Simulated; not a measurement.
# Timings for GaH5O: r²SCAN and PBE0

GaH5O has 7 atoms, and is taken here as neutral and with spin multiplicity 1. A geometry optimisation at the PBE0/def2-SVP level (71 basis functions) took 54 s, on 1 thread of an AMD EPYC 7R43 (Zen 3). Every run below took under a minute.

Neighbour distances at the start: Ga–O 1.79 Å, Ga–H 1.56 to 1.57 Å, O–H 0.96 Å, H–H 0.72 Å. No bond of normal length joins GaH3O and H2, which come within 2.22 Å. Geometry optimisation, run with an electronic-structure code. Settings: def2-SVP (71 functions). PBE0 took 54 s on 1 thread of an AMD EPYC 7R43 (Zen 3). Result: energy −2002.41010 hartree, dipole 1.54 D.

Neighbour distances at the start: Ga–O 1.79 Å, Ga–H 1.55 to 1.56 Å, O–H 0.97 Å, H–H 0.72 Å. No bond of normal length joins GaH3O and H2, which come within 2.22 Å. Geometry optimisation, computed with an electronic-structure code. Settings: def2-SVP (71 functions). r²SCAN-D4 took 46 s on 1 thread of an Arm Neoverse V1. Result: energy −2002.70443 hartree, dipole 1.54 D.

The PBE0 run was launched with `dft run input.yaml --threads 1 --pin off --max-ram 2048MiB --backend cpu --events-out ev --progress --plain --runs-dir out`.

Each time is the wall time of a single run on a shared host, where other jobs can slow it. The times of the program are those of a development build of December 2026. Unless noted, its times include a search for a lower state from other starts. Results belong to these settings; their convergence is not shown here.
